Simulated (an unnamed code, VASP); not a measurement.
# AgB at 2 levels of theory: results, times and hardware

The system is a crystal of composition AgB. A relaxation of cell and atoms at the r²SCAN level (4 atoms, 12×12×12 k mesh) finished in 4.6 min in the unnamed code, on 1 thread of a virtual AMD Turin (Zen 5).

Starting cell: 4 atoms, space group R-3m, edges of 8.240 Å, angles of 18.5°, 12.26 Å³ per atom. Relaxation of cell and atoms, run with the unnamed code. Settings: plane waves to 500 eV with PAW; a 12×12×12 k mesh; no spin polarisation. r²SCAN took 4.6 min on 1 thread of a virtual AMD Turin (Zen 5). Result: relaxed volume 12.32 Å³/atom, no gap.

Starting cell: 2 atoms, space group R-3m, edges of 3.877 Å, angles of 43.7°, 12.61 Å³ per atom. Relaxation of cell and atoms, computed with VASP 6.6.1. Settings: plane waves to 500 eV with PAW (Ag, B); a 24×24×24 k mesh; no spin polarisation; PBE. Result: relaxed volume 12.68 Å³/atom, no gap.

The r²SCAN run was launched with `dft run input.yaml --threads 1 --pin off --max-ram 2560MiB --backend cpu --events-out ev --progress --plain --runs-dir out`.

Times are wall-clock times, each measured once on a shared host, where other jobs can slow it. The times of the unnamed code are those of a development build of December 2026. The results hold for the settings shown, and need not be converged.
